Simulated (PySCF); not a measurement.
# How long does PBE0 take for C7H14S?

C7H14S (SMILES C1CCCSCCC1) has 22 atoms, and is taken here as neutral and with spin multiplicity 1. An NMR calculation at the PBE0/cc-pVDZ level (186 basis functions) took 40 s in PySCF, on 1 thread of an AMD EPYC 7R43 (Zen 3). Every run below took under five minutes.

Neighbour distances: C–S 1.83 Å, C–C 1.52 to 1.54 Å, C–H 1.09 Å. NMR calculations, computed with PySCF 2.14.0 (with in-house routines). Settings: density fitting. Hardware for each run: 1 thread of an AMD EPYC 7R43 (Zen 3).

| Method | Basis | Mean C shielding (ppm) | Mean H shielding (ppm) | HOMO–LUMO gap (eV) | Wall time |
| --- | --- | --- | --- | --- | --- |
| PBE | pcSseg-1 (213 functions) | 149.4 | 29.43 | 5.03 | 78 s |
| PBE0 | cc-pVDZ (186 functions) | 167.9 | 29.66 | 7.37 | 40 s |

No ratio is drawn from the two times, since the runs differ in settings.

Times are wall-clock times, each measured once on a host shared with other jobs, which makes it rough. Results belong to these settings; their convergence is not shown here.
